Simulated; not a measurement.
# The cost of calculations on MgGeN3

The system is a crystal of composition MgGeN3. A run at the r²SCAN level (10 atoms, 12×12×4 k mesh) took 63 s, on 1 thread of an Intel Xeon Platinum 8259CL (Cascade Lake). Every run below took under five minutes.

Cell: 10 atoms, space group P3m1, edges of 3.053, 3.053 and 12.903 Å, angles of 90°, 90° and 120°, 10.42 Å³ per atom. Single points with forces and stress, computed with an electronic-structure code. Settings: a 12×12×4 k mesh; no spin polarisation. Each run used 1 thread of an Intel Xeon Platinum 8259CL (Cascade Lake).
- PBE (plane waves to 420 eV with PAW; also bands on a path, DOS, Bader charges and populations): 4.1 min; gap 0.08 eV, pressure 0.0 GPa, largest force 0.001 eV/Å
- r²SCAN (plane waves to 500 eV with PAW): 63 s; gap 0.15 eV, pressure −6.0 GPa, largest force 0.908 eV/Å

No cost ratio is given, since the runs differ in settings.

The r²SCAN run was launched with `dft run input.yaml --threads 1 --pin off --max-ram 2560MiB --backend cpu --events-out ev --progress --plain --runs-dir out`.

Each time is the wall time of a single run on a shared host, where other jobs can slow it. The program was a development build of December 2026, and later builds may differ in speed. Gaps are read on the k mesh, which can miss the band edges. Results belong to these settings; their convergence is not shown here.
